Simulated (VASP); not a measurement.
# The cost of calculations on AmS2

The system is a crystal of composition AmS2. A run at the HSE06 level (3 atoms, 6×6×6 k mesh) finished in 91 min in VASP, with 4 MPI ranks on an Intel Xeon Platinum 8559C (Emerald Rapids).

Cell: 3 atoms, space group Fm-3m, edges of 4.691 Å, angles of 60°, 24.33 Å³ per atom. Single points, run with VASP 6.6.1.
- PBE+U (plane waves to 500 eV with PAW (Am, S); 8×8×8 mesh; U = 4 eV on Am; no spin polarisation): 1.8 min with 1 MPI rank on an Intel Xeon Platinum 8375C (Ice Lake); no gap, pressure −4.5 GPa
- HSE06 (plane waves to 450 eV with PAW (Am, S); 6×6×6 mesh; spin-polarised; also populations and fields on a grid): 91 min with 4 MPI ranks on an Intel Xeon Platinum 8559C (Emerald Rapids); no gap, pressure −3.6 GPa, net moment 5.00 μB

No cost ratio is given, since the runs differ in hardware and settings. The time of HSE06 includes a first step with PBE, which took 22 s.

Each step of the HSE06 run was launched with `mpirun -np 4 vasp_std > vasp.out`.

Each time is the wall time of a single run on a shared host, where other jobs can slow it. Some runs may not have reached the lowest state. Results belong to these settings; their convergence is not shown here.
